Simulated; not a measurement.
# C3H6N2O: results and run times by method

C3H6N2O (SMILES CNC1(O)C=N1) has 12 atoms, and is taken here as neutral and with spin multiplicity 1. A run at the CCSD(T)/def2-TZVPP level (270 basis functions) took 5.0 min, on 4 threads of an Arm Neoverse V1. Every run below took under ten minutes.

Neighbour distances include: C–O 1.40 Å, C–N 1.26 to 1.48 Å, C–C 1.43 Å, O–H 0.96 Å. Single points, computed with an electronic-structure code. Each one ran with 4 threads of an Arm Neoverse V1.

| Method | Basis | Energy (hartree) | Correlation energy (hartree) | HOMO–LUMO gap (eV) | Dipole (D) | Wall time | Notes |
| --- | --- | --- | --- | --- | --- | --- | --- |
| PBE-D4 | def2-TZVPP (270 functions) | −302.34457 | – | 3.62 | 1.84 | 3.1 s | also forces |
| r²SCAN-D4 | def2-TZVPP (270 functions) | −302.52681 | – | 4.13 | 1.90 | 5.5 s | also forces |
| PBE0-D4 | def2-TZVPP (270 functions) | −302.35461 | – | 6.25 | – | 3.3 s |  |
| ωB97M-V | def2-TZVPP (270 functions) | −302.58475 | – | 10.91 | 1.97 | 13 s | also forces |
| ωB97X-V | def2-TZVPP (270 functions) | −302.60135 | – | 11.09 | – | 8.5 s |  |
| B2PLYP | def2-TZVPP (270 functions) | −302.45316 | – | – | – | 7.0 s | 6 frozen orbitals |
| MP2 | def2-QZVPP (522 functions) | −302.11476 | −1.21362 | – | – | 34 s | 6 frozen orbitals |
| CCSD(T) | def2-TZVPP (270 functions) | −302.09799 | −1.21069 | – | – | 5.0 min | 6 frozen orbitals |

With matching settings and hardware, r²SCAN-D4/def2-TZVPP took about 1.8 times as long as PBE-D4/def2-TZVPP, and ωB97M-V/def2-TZVPP about 4.3 times. No ratio to PBE-D4/def2-TZVPP is drawn for the other higher levels, since the runs differ in settings.

The CCSD(T)/def2-TZVPP run was launched with `dft run in.yaml --threads 4 --pin off --events-out ev --progress --plain --max-ram 10444MiB`.

Each time is the wall time of a single run on a host shared with other jobs, which makes it rough. The times of the program are those of a development build of December 2026. Unless noted, its times include a search for a lower state from other starts. The results hold for the settings shown, and need not be converged.
